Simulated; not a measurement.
# How long does r²SCAN take for AlBSiO?

AlBSiO (SMILES [O]B=[Si+][Al]) has 4 atoms, and is taken here with a charge of +1 and with spin multiplicity 2. A run at the r²SCAN-D4/def2-SVP level (64 basis functions) took 38 s, on 1 thread of an Intel Xeon Platinum 8259CL (Cascade Lake).

Neighbour distances: Al–Si 2.49 Å, B–Si 1.99 Å, B–O 1.18 Å. Single points, run with an electronic-structure code. Settings: unrestricted. Hardware for each run: 1 thread of an Intel Xeon Platinum 8259CL (Cascade Lake).

| Method | Basis | Energy (hartree) | Wall time | Notes |
| --- | --- | --- | --- | --- |
| r²SCAN-D4 | def2-SVP (64 functions) | −631.29491 | 38 s | no search from other starts |
| HF | STO-3G (28 functions) | −622.66806 | 3.3 s |  |

No ratio is drawn from the two times, since the runs differ in settings. ⟨S²⟩ of the unrestricted determinant reaches 1.23, against 0.75 for a pure spin state.

The r²SCAN-D4/def2-SVP run was launched with `dft run input.yaml --threads 1 --pin off --max-ram 2610MiB --events-out events.jsonl --progress --plain --runs-dir runs`.

Each time is the wall time of a single run on a shared host, where other jobs can slow it. The program was a development build of December 2026, and later builds may differ in speed. Unless noted, its times include a search for a lower state from other starts. The results hold for the settings shown, and need not be converged.
